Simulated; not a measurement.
# BaHgI4 at 2 levels of theory: results, times and hardware

The system is a crystal of composition BaHgI4. A run at the r²SCAN level (6 atoms, 6×6×2 k mesh) finished in 33 s, on 1 thread of an Arm Neoverse V1. Every run below took under five minutes.

Cell: 6 atoms, space group P-3m1, edges of 4.718, 4.718 and 15.551 Å, angles of 90°, 90° and 120°, 49.97 Å³ per atom. Single points with forces and stress, computed with an electronic-structure code. Settings: a 6×6×2 k mesh; no spin polarisation. Each one ran with 1 thread of an Arm Neoverse V1.
- PBE (plane waves to 420 eV with PAW; also bands on a path, DOS, Bader charges and populations): 2.2 min; gap 1.35 eV, pressure 0.0 GPa, largest force 0.000 eV/Å
- r²SCAN (plane waves to 500 eV with PAW): 33 s; gap 1.62 eV, pressure −0.4 GPa, largest force 0.062 eV/Å

No ratio is drawn from the two times, since the runs differ in settings.

The r²SCAN run was launched with `dft run input.yaml --threads 1 --pin off --max-ram 2560MiB --backend cpu --events-out ev --progress --plain --runs-dir out`.

Each time is the wall time of a single run on a shared host, where other jobs can slow it. The program was a development build of December 2026, and later builds may differ in speed. Gaps are read on the k mesh, which can miss the band edges. Results belong to these settings; their convergence is not shown here.
